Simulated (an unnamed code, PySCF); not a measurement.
# The cost of calculations on C2H5NO2Si

C2H5NO2Si (SMILES CO[SiH](O)C#N) has 11 atoms, and is taken here as neutral and with spin multiplicity 1. A run at the MP2/def2-TZVPP level (267 basis functions) needed 15 s in the unnamed code, on 2 threads of an AMD EPYC 7R43 (Zen 3).

Neighbour distances include: Si–O 1.64 Å, Si–C 1.87 Å, C–O 1.42 Å, C–N 1.17 Å. Single points, run with the unnamed code. Each one ran with 2 threads of an AMD EPYC 7R43 (Zen 3).

| Method | Basis | Energy (hartree) | Correlation energy (hartree) | HOMO–LUMO gap (eV) | Dipole (D) | Wall time | Notes |
| --- | --- | --- | --- | --- | --- | --- | --- |
| PBE0 | def2-SVPD (170 functions) | −573.25255 | – | 8.07 | 2.65 | 10 s | also forces |
| MP2 | def2-TZVPP (267 functions) | −573.08569 | −1.10037 | – | – | 15 s | 10 frozen orbitals |
| CCSD(T) | def2-SVP (113 functions) | −572.47185 | −0.94481 | – | – | 26 s | 10 frozen orbitals |

No ratio to PBE0/def2-SVPD is drawn for MP2/def2-TZVPP or CCSD(T)/def2-SVP, since the runs differ in settings.

Another geometry was used too. Neighbour distances include: Si–O 1.64 Å, Si–C 1.87 Å, C–O 1.40 Å, C–N 1.16 Å. NMR calculations, computed with PySCF 2.14.0 (with in-house routines). Settings: pcSseg-2 (293 functions); density fitting. Hardware for each run: 1 thread of an AMD EPYC 9R45 (Zen 5).

| Method | Mean C shielding (ppm) | Mean H shielding (ppm) | HOMO–LUMO gap (eV) |
| --- | --- | --- | --- |
| PBE | 89.7 | 27.51 | 5.54 |
| B3LYP | 88.8 | 27.79 | 7.61 |

Another geometry was used too. Neighbour distances include: Si–O 1.62 Å, Si–C 1.87 Å, C–O 1.40 Å, C–N 1.14 Å. Single point, computed with the unnamed code. Settings: def2-SVP (113 functions); no search from other starts. r²SCAN-D4 took 3.3 s on 2 threads of an AMD EPYC 7R43 (Zen 3). Result: energy −573.48722 hartree.

The MP2/def2-TZVPP run was launched with `dft run input.yaml --threads 2 --pin off --max-ram 4350MiB --events-out events.jsonl --progress --plain --runs-dir runs`.

Each time is the wall time of a single run on a host shared with other jobs, which makes it rough. The times of the unnamed code are those of a development build of December 2026. Unless noted, its times include a search for a lower state from other starts. Results belong to these settings; their convergence is not shown here.
